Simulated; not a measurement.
# How long does r²SCAN take for Mo4Al3?

The system is a crystal of composition Mo4Al3. A run at the r²SCAN level (7 atoms, 12×12×2 k mesh) needed 21 s, on 1 thread of an Intel Xeon at 2.7 GHz. Every run below took under a minute.

Starting cell: 7 atoms, space group P-3m1, edges of 4.398, 4.398 and 7.016 Å, angles of 90°, 90° and 120°, 16.79 Å³ per atom. Relaxation of cell and atoms, computed with an electronic-structure code. Settings: plane waves to 420 eV with PAW; a 4×4×3 k mesh; no spin polarisation. PBE took 45 s on 1 thread of an Intel Xeon at 2.7 GHz. Result: relaxed volume 17.35 Å³/atom, no gap.

Another cell: 7 atoms, space group P-3m1, edges of 2.835, 2.835 and 15.745 Å, angles of 90°, 90° and 120°, 15.66 Å³ per atom. Single point with forces and stress, computed with an electronic-structure code. Settings: plane waves to 500 eV with PAW; a 12×12×2 k mesh; no spin polarisation. r²SCAN took 21 s on 1 thread of an Intel Xeon at 2.7 GHz. Result: no gap, pressure −2.5 GPa, largest force 0.109 eV/Å.

The r²SCAN run was launched with `dft run input.yaml --threads 1 --pin off --max-ram 2560MiB --backend cpu --events-out ev --progress --plain --runs-dir out`.

Each time is the wall time of a single run on a shared host, where other jobs can slow it. The times of the program are those of a development build of December 2026. The results hold for the settings shown, and need not be converged.
